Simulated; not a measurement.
# How long does r²SCAN take for MnH2O2?

The system is a crystal of composition MnH2O2. A run at the r²SCAN level (5 atoms, 12×12×6 k mesh) finished in 26 s, on 1 thread of an Arm Neoverse V2. Every run below took under a minute.

Cell: 5 atoms, space group P3m1, edges of 3.607, 3.607 and 4.468 Å, angles of 90°, 90° and 120°, 10.07 Å³ per atom. Single points with forces and stress, run with an electronic-structure code. Settings: a 12×12×6 k mesh; no spin polarisation. Each run used 1 thread of an Arm Neoverse V2.

| Method | Basis | Gap (eV) | Pressure (GPa) | Largest force (eV/Å) | Wall time |
| --- | --- | --- | --- | --- | --- |
| PBE | PAW, 420 eV | none | −14.6 | 1.403 | 10 s |
| r²SCAN | PAW, 500 eV | none | −17.5 | 1.142 | 26 s |

No cost ratio is given, since the runs differ in settings. The forces show that the atoms are well away from equilibrium.

The r²SCAN run was launched with `dft run input.yaml --threads 1 --pin off --max-ram 2560MiB --backend cpu --events-out ev --progress --plain --runs-dir out`.

Times are wall-clock times, each measured once on a host shared with other jobs, which makes it rough. The program was a development build of December 2026, and later builds may differ in speed. Results belong to these settings; their convergence is not shown here.
